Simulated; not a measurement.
# How long does HSE06 take for HfS2?

The system is a crystal of composition HfS2. A run at the HSE06 level (6 atoms, 6×6×2 k mesh) needed 85 s, on 4 threads of an Arm Neoverse N1. Every run below took under five minutes.

Cell: 6 atoms, space group P6_3/mmc, edges of 3.524, 3.524 and 12.453 Å, angles of 90°, 90° and 120°, 22.32 Å³ per atom. Single points with forces and stress, run with an electronic-structure code. Settings: no spin polarisation.

| Method | Basis | k mesh | Gap (eV) | Pressure (GPa) | Largest force (eV/Å) | Wall time | Hardware | Notes |
| --- | --- | --- | --- | --- | --- | --- | --- | --- |
| PBE | PAW, 420 eV | 12×12×2 | 0.15 | 2.1 | 0.142 | 6.4 s | 2 threads, Arm Neoverse V2 | also bands on a path |
| PBEsol | PAW, 420 eV | 6×6×2 | 0.08 | −1.4 | 0.078 | 3.0 s | 4 threads, Arm Neoverse N1 |  |
| r²SCAN | PAW, 500 eV | 12×12×2 | 0.44 | 1.0 | 0.040 | 15 s | 2 threads, Arm Neoverse V2 | also bands on a path |
| HSE06 | PAW, 420 eV | 6×6×2 | 0.91 | 1.1 | 0.104 | 85 s | 4 threads, Arm Neoverse N1 |  |

At the same numerical settings on the same kind of machine, HSE06 took about 28 times as long as PBEsol. No ratio to PBEsol is drawn for r²SCAN, since the runs differ in hardware and settings. From PBEsol to HSE06 the gap goes from 0.08 to 0.91 eV.

The HSE06 run was launched with `dft run input.yaml --threads 4 --pin off --max-ram 4608MiB --backend cpu --events-out ev --progress --plain --runs-dir out`.

Times are wall-clock times, each measured once on a shared host, where other jobs can slow it. The program was a development build of December 2026, and later builds may differ in speed. Gaps are read on the k mesh, which can miss the band edges. Results belong to these settings; their convergence is not shown here.
